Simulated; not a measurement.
# CaBr2: results and run times by method

The system is a crystal of composition CaBr2. A run at the r²SCAN level (6 atoms, 6×6×6 k mesh) needed 34 s, on 1 thread of an Arm Neoverse V2, building on an earlier run. Every run below took under five minutes.

Cell: 6 atoms, space group I4_1/amd, edges of 7.807 Å, angles of 136.5°, 136.5° and 63.2°, 37.13 Å³ per atom. Single points, computed with an electronic-structure code. Settings: a 6×6×6 k mesh; no spin polarisation. Each run used 1 thread of an Arm Neoverse V2.

| Method | Basis | Gap (eV) | Pressure (GPa) | Largest force (eV/Å) | Wall time | Notes |
| --- | --- | --- | --- | --- | --- | --- |
| LDA | PAW, 420 eV | 4.31 | −2.6 | 0.166 | 94 s | also forces, stress, bands on a path, DOS, Bader charges and populations |
| PBE | PAW, 420 eV | 4.69 | 0.0 | 0.002 | 95 s | also forces, stress, bands on a path, DOS, Bader charges, populations and fields on a grid |
| r²SCAN | PAW, 500 eV | 5.30 | – | – | 34 s | started from an earlier run; also analysis of states |

No ratio to PBE is drawn for r²SCAN, since the runs differ in settings.

Starting cell: 6 atoms, space group I4_1/amd, edges of 7.574 Å, angles of 135.8°, 135.8° and 64.3°, 34.72 Å³ per atom. Relaxation of cell and atoms, run with an electronic-structure code. Settings: plane waves to 500 eV with PAW; a 6×6×6 k mesh; no spin polarisation. r²SCAN+rVV10 took 82 s on 2 threads of an Intel Xeon Platinum 8488C (Sapphire Rapids). Result: relaxed volume 33.84 Å³/atom, gap 5.05 eV.

The r²SCAN run was launched with `dft run input.yaml --threads 1 --pin off --max-ram 2560MiB --backend cpu --events-out ev --progress --plain --runs-dir out`.

Each time is the wall time of a single run on a shared host, where other jobs can slow it. The times of the program are those of a development build of December 2026. Gaps are read on the k mesh, which can miss the band edges. Results belong to these settings; their convergence is not shown here.
